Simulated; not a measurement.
# GaSnH6O: results and run times by method

GaSnH6O (SMILES [OH2+][SnH+][GaH3-]) has 9 atoms, and is taken here with a charge of +1 and with spin multiplicity 1. A run at the r²SCAN-D4/def2-SVP level (102 basis functions) needed 2.1 s, on 2 threads of an Intel Xeon Platinum 8259CL (Cascade Lake). Every run below took under ten seconds.

Neighbour distances include: Ga–Sn 2.94 Å, Sn–O 2.50 Å, Sn–H 1.93 Å, Ga–H 1.61 to 1.62 Å. Single points, computed with an electronic-structure code. Each run used 2 threads of an Intel Xeon Platinum 8259CL (Cascade Lake).
- r²SCAN-D4 (def2-SVP, 102 functions; no search from other starts; core potential): 2.1 s; energy −2217.39699 hartree, HOMO–LUMO gap 2.78 eV
- HF (STO-3G, 56 functions): 1.0 s; energy −7941.24043 hartree

No cost ratio is given, since the runs differ in settings.

The r²SCAN-D4/def2-SVP run was launched with `dft run input.yaml --threads 2 --pin off --max-ram 4350MiB --events-out events.jsonl --progress --plain --runs-dir runs`.

Times are wall-clock times, each measured once on a shared host, where other jobs can slow it. The times of the program are those of a development build of December 2026. Unless noted, its times include a search for a lower state from other starts. Results belong to these settings; their convergence is not shown here.
